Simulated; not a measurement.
# Mo2 at 8 levels of theory: results, times and hardware

Mo2 has 2 atoms, and is taken here as neutral and with spin multiplicity 3, which need not be its ground state. A run at the RPA@PBE/def2-TZVPP level (112 basis functions) needed 34 s, on one NVIDIA H100 GPU and 2 threads of an AMD EPYC 7R13 (Zen 3). Every run below took under a minute.

Neighbour distances: Mo–Mo 1.89 Å. Single points, run with an electronic-structure code. Settings: def2-TZVPP (112 functions); unrestricted; core potential.

| Method | Energy (hartree) | Correlation energy (hartree) | Wall time | Hardware | Notes |
| --- | --- | --- | --- | --- | --- |
| PBE | −136.34367 | – | 18 s | 1 × NVIDIA H100 + 2 threads, AMD EPYC 7R13 (Zen 3) |  |
| r²SCAN | −136.33605 | – | 25 s | 1 × NVIDIA H100 + 2 threads, AMD EPYC 7R13 (Zen 3) |  |
| HF | −134.94959 | – | 30 s | 1 thread, AMD EPYC 7R13 (Zen 3) |  |
| B3LYP | −136.31504 | – | 8.0 s | 1 × NVIDIA H100 + 2 threads, AMD EPYC 7R13 (Zen 3) |  |
| PBE0 | −136.24053 | – | 13 s | 1 × NVIDIA H100 + 2 threads, AMD EPYC 7R13 (Zen 3) |  |
| ωB97M-V | −136.04998 | – | 55 s | 1 × NVIDIA H100 + 2 threads, AMD EPYC 7R13 (Zen 3) |  |
| B2PLYP | −135.93335 | – | 20 s | 1 × NVIDIA H100 + 2 threads, AMD EPYC 7R13 (Zen 3) | 8 frozen orbitals |
| RPA@PBE | −135.50612 | −0.69587 | 34 s | 1 × NVIDIA H100 + 2 threads, AMD EPYC 7R13 (Zen 3) | 8 frozen orbitals |

No ratio to PBE is drawn for the higher levels, because of searches for a lower state. ⟨S²⟩ of the unrestricted determinant reaches 4.75, against 2.00 for a pure spin state.

The RPA@PBE run was launched with `dft run in.yaml --threads 2 --pin off --events-out ev --progress --plain --max-ram 24576MiB --backend cuda --devices 0, --max-vram 18GiB`.

Each time is the wall time of a single run on a shared host, where other jobs can slow it. Other jobs may have used the GPU too. The program was a development build of December 2026, and later builds may differ in speed. Unless noted, its times include a search for a lower state from other starts. Results belong to these settings; their convergence is not shown here.
